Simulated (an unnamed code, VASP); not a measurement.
# How long does PBE0 take for Se?

The system is a crystal of composition Se. A run at the PBE0 level (1 atom, 7×7×7 k mesh) took 1.9 min in VASP, with 1 MPI rank on an Intel Xeon Platinum 8375C (Ice Lake).

Cell: 1 atom, space group Pm-3m, edges of 2.811 Å, angles of 90°, 22.20 Å³ per atom. Single points, run with VASP 6.6.1. Settings: no spin polarisation.
- PBE (plane waves to 900 eV with PAW (Se); 8×8×8 mesh): 4.8 s with 1 MPI rank on an Intel Xeon 6975P-C (Granite Rapids); no gap, pressure 2.1 GPa
- r²SCAN (plane waves to 550 eV with PAW (Se); 8×8×8 mesh): 19 s with 1 MPI rank on an AMD EPYC (Zen 5); no gap, pressure 0.8 GPa
- PBE0 (plane waves to 400 eV with PAW (Se); 7×7×7 mesh): 1.9 min with 1 MPI rank on an Intel Xeon Platinum 8375C (Ice Lake); no gap, pressure −2.9 GPa

No ratio to PBE is drawn for r²SCAN or PBE0, since the runs differ in hardware and settings. The times of r²SCAN and PBE0 include a first step with PBE, which took 4.0 s and 1.9 s.

The starting cell is the same as above. Relaxations of cell and atoms, run with the unnamed code. Settings: a 9×9×9 k mesh; no spin polarisation. Each one ran with 2 threads of an Arm Neoverse V1.
- PBE (plane waves to 420 eV with PAW; also fields on a grid): relaxed volume 22.82 Å³/atom, no gap
- r²SCAN (plane waves to 500 eV with PAW): relaxed volume 22.44 Å³/atom, no gap

Each step of the PBE0 run was launched with `mpirun -np 1 vasp_std > vasp.out`.

Times are wall-clock times, each measured once on a shared host, where other jobs can slow it. The results hold for the settings shown, and need not be converged.
